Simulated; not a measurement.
# What PBEsol and r²SCAN cost for LiSr8Ti7O24

The system is a supercell of composition LiSr8Ti7O24 with a charge of −2 per cell. A run at the r²SCAN level (40 atoms, 1×1×1 shifted k mesh) took 4.3 s, on one NVIDIA GB200 GPU and 8 threads of an Arm Neoverse V2. Every run below took under a minute.

Cell: 40 atoms, edges of 7.783 Å, angles of 90°, 11.79 Å³ per atom. Single point with forces, populations and analysis of states, computed with an electronic-structure code. Settings: plane waves to 500 eV with PAW; a 1×1×1 shifted k mesh; spin-polarised; symmetry off. r²SCAN took 4.3 s on one NVIDIA GB200 GPU and 8 threads of an Arm Neoverse V2. Result: gap 0.14 eV, largest force 0.088 eV/Å, net moment 1.00 μB.

Starting cell: 40 atoms, edges of 7.783 Å, angles of 90°, 11.79 Å³ per atom. Its atoms' positions may differ from those above. Relaxation of the atoms, run with an electronic-structure code. Further output: populations. Settings: plane waves to 420 eV with PAW; a 1×1×1 shifted k mesh; spin-polarised; symmetry off. PBEsol took 12 s on one NVIDIA GB200 GPU and 8 threads of an Arm Neoverse V2. Result: gap 0.10 eV, net moment 1.00 μB.

The r²SCAN run was launched with `dft run in.yaml --threads 8 --pin off --max-ram 118750MiB --runs-dir r --events-out ev --progress --plain --backend cuda --devices 0, --max-vram 170GiB`.

Times are wall-clock times, each measured once on a host shared with other jobs, which makes it rough. Other jobs may have used the GPU too. The program was a development build of December 2026, and later builds may differ in speed. With spin, its times can include a search for a lower state. Gaps lie between the cell's highest filled and lowest empty level on the k mesh. The 1×1×1 mesh is coarse, and a denser one would cost more. Results belong to these settings; their convergence is not shown here.
